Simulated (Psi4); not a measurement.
# C2H2ClSi at 5 levels of theory: results, times and hardware

C2H2ClSi (SMILES C#C[SiH]Cl) has 6 atoms, and is taken here as neutral and with spin multiplicity 4, which need not be its ground state. A run at the MP3/6-311+G** level (116 basis functions) finished in 44 s in Psi4, on 1 thread of an Intel Xeon Platinum 8259CL (Cascade Lake). Every run below took under five minutes.

Neighbour distances include: Si–Cl 2.05 Å, Si–C 1.80 Å, C–C 1.21 Å, Si–H 1.48 Å. Single points, run with Psi4 1.11. Settings: unrestricted.
- HF (3-21G, 48 functions; also forces): 1.4 s on 1 thread of an AMD EPYC 9R45 (Zen 5); energy −820.95390 hartree, dipole 3.74 D
- B3LYP (6-31G*, 72 functions; Cartesian functions; also forces): 19 s on 1 thread of an AMD EPYC 9R45 (Zen 5); energy −826.85380 hartree, dipole 2.83 D
- HSE06 (6-311+G**, 116 functions; also forces): 64 s on 1 thread of an AMD EPYC 9R45 (Zen 5); energy −826.56882 hartree, dipole 2.53 D
- DSD-PBEP86 (6-311+G**, 116 functions; 12 frozen orbitals; density fitting for correlation): 53 s on 1 thread of an Intel Xeon Platinum 8259CL (Cascade Lake); energy −826.08466 hartree
- MP3 (6-311+G**, 116 functions; 12 frozen orbitals): 44 s on 1 thread of an Intel Xeon Platinum 8259CL (Cascade Lake); energy −825.62502 hartree, correlation energy −0.46024 hartree

No ratio to HF/3-21G is drawn for the higher levels, since the runs differ in hardware or settings.

The MP3/6-311+G** run was launched with `python job.py`.

Times are wall-clock times, each measured once on a shared host, where other jobs can slow it. Results belong to these settings; their convergence is not shown here.
